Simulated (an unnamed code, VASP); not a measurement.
# What r²SCAN cost for Ba2ZnSe3

The system is a crystal of composition Ba2ZnSe3. A relaxation of cell and atoms at the r²SCAN+rVV10 level (6 atoms, 4×4×4 k mesh) needed 62 s in the unnamed code, on 2 threads of an AMD EPYC 7R13 (Zen 3).

Starting cell: 6 atoms, space group R-3m, edges of 5.627 Å, angles of 80.8°, 28.66 Å³ per atom. Relaxation of cell and atoms, computed with the unnamed code. Settings: plane waves to 500 eV with PAW; a 4×4×4 k mesh; no spin polarisation. r²SCAN+rVV10 took 62 s on 2 threads of an AMD EPYC 7R13 (Zen 3). Result: relaxed volume 29.38 Å³/atom, no gap.

The cell is the same as at the start above. Single point with forces and stress, run with VASP 6.6.1. Settings: plane waves to 500 eV with PAW (Ba_sv, Se, Zn); a 4×4×4 k mesh; no spin polarisation; PBEsol. Result: no gap, pressure 0.9 GPa, largest force 0.177 eV/Å.

The r²SCAN+rVV10 run was launched with `dft run input.yaml --threads 2 --pin off --max-ram 29491MiB --backend cpu --events-out ev --progress --plain --runs-dir out`.

Times are wall-clock times, each measured once on a host shared with other jobs, which makes it rough. The unnamed code was a development build of December 2026, and later builds may differ in speed. Results belong to these settings; their convergence is not shown here.
